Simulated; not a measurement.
# What PBE and PBE0 cost for C2H6ClCuS

C2H6ClCuS has 11 atoms, and is taken here as neutral and with spin multiplicity 3, which need not be its ground state. A run at the PBE0-D4/def2-TZVP level (217 basis functions) needed 34 s, on 4 threads of an Arm Neoverse V2. Every run below took under five minutes.

Neighbour distances: Cu–Cl 2.11 Å, Cu–S 2.21 Å, C–S 1.83 Å, C–H 1.10 Å. Single points, run with an electronic-structure code. Settings: def2-TZVP (217 functions); unrestricted; no search from other starts. Each run used 4 threads of an Arm Neoverse V2.

| Method | Energy (hartree) | Wall time | Notes |
| --- | --- | --- | --- |
| PBE-D4 | −2578.01434 | 13 s | started from an earlier run |
| r²SCAN-D4 | −2578.59951 | 67 s | started from an earlier run |
| PBE0-D4 | −2578.08411 | 34 s |  |

No ratio to PBE-D4 is drawn for r²SCAN-D4 or PBE0-D4, because of different settings or a start from an earlier run.

The PBE0-D4 run was launched with `dft run in.yaml --threads 4 --pin off --events-out ev --progress --plain --max-ram 4787MiB`.

Each time is the wall time of a single run on a host shared with other jobs, which makes it rough. The program was a development build of December 2026, and later builds may differ in speed. Results belong to these settings; their convergence is not shown here.
